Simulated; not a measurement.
# How long does r²SCAN take for C6H4FNO?

C6H4FNO (SMILES O=Cc1ncccc1F) has 13 atoms, and is taken here as neutral and with spin multiplicity 1. A run at the r²SCAN-D4/def2-SVP level (146 basis functions) took 5.1 s, on 2 threads of an Intel Xeon at 2.5 GHz (Skylake/Cascade Lake). Every run below took under ten seconds.

Neighbour distances include: C–F 1.33 Å, C–O 1.20 Å, C–N 1.31 to 1.33 Å, C–C 1.38 to 1.48 Å. Single points, run with an electronic-structure code. Hardware for each run: 2 threads of an Intel Xeon at 2.5 GHz (Skylake/Cascade Lake).

| Method | Basis | Energy (hartree) | HOMO–LUMO gap (eV) | Wall time | Notes |
| --- | --- | --- | --- | --- | --- |
| r²SCAN-D4 | def2-SVP (146 functions) | −460.25755 | 3.08 | 5.1 s | no search from other starts |
| HF | STO-3G (49 functions) | −452.31911 | – | 0.92 s |  |

No cost ratio is given, since the runs differ in settings.

The r²SCAN-D4/def2-SVP run was launched with `dft run input.yaml --threads 2 --pin off --max-ram 5220MiB --events-out events.jsonl --progress --plain --runs-dir runs`.

Times are wall-clock times, each measured once on a host shared with other jobs, which makes it rough. The program was a development build of December 2026, and later builds may differ in speed. Unless noted, its times include a search for a lower state from other starts. Results belong to these settings; their convergence is not shown here.
